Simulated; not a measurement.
The cost of calculations on HgSe2

HgSe2 has 3 atoms, and is taken here with a charge of −1 and with spin multiplicity 4, which need not be its ground state. A run at the CCSD(T)/def2-SVPD level (117 basis functions) finished in 35 s, on 4 threads of an Arm Neoverse V1, building on an earlier run. Every run below took under five minutes.

Neighbour distances: Hg–Se 3.06 Å, Se–Se 2.54 Å. Single points, computed with an electronic-structure code. Settings: unrestricted; no search from other starts; core potential; started from an earlier run. Each run used 4 threads of an Arm Neoverse V1.

Method     Basis                       Energy (hartree)  Correlation energy (hartree)  Wall time  Notes
PBE-D4     def2-TZVPD (160 functions)  −4955.98572       –                             3.1 s
r²SCAN-D4  def2-TZVPD (160 functions)  −4956.70166       –                             8.5 s
BHLYP-D4   def2-TZVPD (160 functions)  −4956.49355       –                             15 s
PBE0-D4    def2-TZVPD (160 functions)  −4956.08126       –                             7.5 s
ωB97M-V    def2-TZVPD (160 functions)  −4956.27884       –                             63 s
MP2        def2-TZVPD (160 functions)  −4953.21393       −0.95921                      5.5 s      18 frozen orbitals
RPA@PBE    def2-TZVPD (160 functions)  −4953.55269       −1.37614                      6.0 s      18 frozen orbitals
CCSD(T)    def2-SVPD (117 functions)   −4952.50745       −0.84750                      35 s       18 frozen orbitals

No ratio to PBE-D4/def2-TZVPD is drawn for the higher levels, because of different settings or a start from an earlier run. The highest filled level lies above zero in at least one run, where the extra charge is then held only by the finite basis.

The CCSD(T)/def2-SVPD run was launched with:
    dft run in.yaml --threads 4 --pin off --events-out ev --progress --plain --max-ram 3916MiB

Times are wall-clock times, each measured once on a host shared with other jobs, which makes it rough. The times of the program are those of a development build of December 2026. The results hold for the settings shown, and need not be converged.
